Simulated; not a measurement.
# NaTlSe2 at 8 levels of theory: results, times and hardware

The system is a crystal of composition NaTlSe2. A run at the G₀W₀@PBE level (4 atoms, 4×4×2 k mesh) needed 99 s, on 2 threads of an Arm Neoverse V1.

Cell: 4 atoms, space group P-4m2, edges of 4.297, 4.297 and 6.921 Å, angles of 90°, 31.95 Å³ per atom. Single points, run with an electronic-structure code. Settings: no spin polarisation.

| Method | Basis | k mesh | Gap (eV) | Pressure (GPa) | Largest force (eV/Å) | Wall time | Hardware | Notes |
| --- | --- | --- | --- | --- | --- | --- | --- | --- |
| PBE | PAW, 420 eV | 6×6×4 | 0.33 | 1.3 | 0.149 | 5.7 s | 2 threads, Arm Neoverse V2 | also forces, stress and bands on a path |
| r²SCAN | PAW, 500 eV | 4×4×4 | 0.60 | 0.1 | 0.006 | 8.7 s | 4 threads, Arm Neoverse N1 | also forces and stress |
| HSE06 | PAW, 420 eV | 4×4×2 | 1.10 | −0.1 | 0.142 | 51 s | 4 threads, Arm Neoverse V1 | also forces, stress, bands on a path and fields on a grid |
| HSE06 | PAW, 420 eV | 4×4×4 | 1.09 | −0.1 | 0.141 | 4.8 min | 2 threads, Arm Neoverse N1 | also forces, stress, bands on a path and fields on a grid |
| PBE0 | PAW, 420 eV | 4×4×4 | 1.73 | −0.2 | 0.159 | 5.0 min | 2 threads, Arm Neoverse N1 | also forces, stress and bands on a path |
| G₀W₀@HSE06 | PAW, 420 eV | 4×4×2 | 1.47 | – | – | 19 min | 2 threads, Arm Neoverse V1 | 480 empty bands; screening to 140 eV; contour deformation |
| G₀W₀@LDA | PAW, 420 eV | 4×4×2 | 0.69 | – | – | 12 min | 2 threads, Arm Neoverse V1 | 480 empty bands; screening to 140 eV; contour deformation |
| G₀W₀@PBE | PAW, 420 eV | 4×4×2 | 0.79 | – | – | 99 s | 2 threads, Arm Neoverse V1 | 207 empty bands; screening to 80 eV; contour deformation |

No ratio to PBE is drawn for the higher levels, since the runs differ in hardware and settings. The 1.47 eV of G₀W₀@HSE06 is a quasiparticle gap; its starting point has 1.10 eV.

Starting cell: 4 atoms, space group P-4m2, edges of 4.366, 4.366 and 6.969 Å, angles of 90°, 33.21 Å³ per atom. Relaxations of cell and atoms, computed with an electronic-structure code. Settings: a 6×6×4 k mesh; no spin polarisation. Each one ran with 2 threads of an Arm Neoverse N1.

| Method | Basis | Relaxed volume (Å³/atom) | Gap (eV) | Wall time | Notes |
| --- | --- | --- | --- | --- | --- |
| LDA | PAW, 420 eV | 30.21 | 0.23 | 49 s |  |
| r²SCAN | PAW, 500 eV | 31.95 | 0.60 | 2.0 min | also fields on a grid |

No cost ratio is given, since the runs differ in settings.

The G₀W₀@PBE run was launched with `dft run input.yaml --threads 2 --pin off --max-ram 3686MiB --backend cpu --events-out ev --progress --plain --runs-dir out`.

Times are wall-clock times, each measured once on a shared host, where other jobs can slow it. The times of the program are those of a development build of December 2026. Gaps are read on the k mesh, which can miss the band edges. The results hold for the settings shown, and need not be converged.
